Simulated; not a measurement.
# Timings for TaAg2O3: PBE and r²SCAN

The system is a crystal of composition TaAg2O3. A run at the r²SCAN level (12 atoms, 8×8×4 k mesh) needed 35 s, on 1 thread of an AMD EPYC 9R45 (Zen 5).

Cell: 12 atoms, space group P4mm, edges of 3.852, 3.852 and 12.534 Å, angles of 90°, 15.50 Å³ per atom. Single points with forces and stress, run with an electronic-structure code. Settings: no spin polarisation. Each run used 1 thread of an AMD EPYC 9R45 (Zen 5).

| Method | Basis | k mesh | Gap (eV) | Pressure (GPa) | Largest force (eV/Å) | Wall time |
| --- | --- | --- | --- | --- | --- | --- |
| PBE | PAW, 420 eV | 6×6×2 | none | 0.0 | 0.012 | 9.4 s |
| r²SCAN | PAW, 500 eV | 8×8×4 | none | −4.4 | 0.462 | 35 s |

No ratio is drawn from the two times, since the runs differ in settings.

The r²SCAN run was launched with `dft run input.yaml --threads 1 --pin off --max-ram 2560MiB --backend cpu --events-out ev --progress --plain --runs-dir out`.

Each time is the wall time of a single run on a shared host, where other jobs can slow it. The program was a development build of December 2026, and later builds may differ in speed. The results hold for the settings shown, and need not be converged.
